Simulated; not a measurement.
# What HF and r²SCAN cost for KGaSiHO

KGaSiHO has 5 atoms, and is taken here with a charge of −1 and with spin multiplicity 1. A run at the r²SCAN-D4/def2-SVPD level (120 basis functions) took 6.9 s, on 2 threads of an Arm Neoverse V1.

Neighbour distances include: K–Ga 2.31 Å, Ga–Si 1.42 Å, Ga–O 1.19 Å, K–Si 2.23 Å. Single points, run with an electronic-structure code. Hardware for each run: 2 threads of an Arm Neoverse V1.
- r²SCAN-D4 (def2-SVPD, 120 functions; no search from other starts): 6.9 s; energy −2888.03369 hartree
- HF (STO-3G, 46 functions): 1.1 s; energy −2852.63544 hartree

No cost ratio is given, since the runs differ in settings.

The r²SCAN-D4/def2-SVPD run was launched with `dft run input.yaml --threads 2 --pin off --max-ram 4350MiB --events-out events.jsonl --progress --plain --runs-dir runs`.

Each time is the wall time of a single run on a host shared with other jobs, which makes it rough. The program was a development build of December 2026, and later builds may differ in speed. Unless noted, its times include a search for a lower state from other starts. The results hold for the settings shown, and need not be converged.
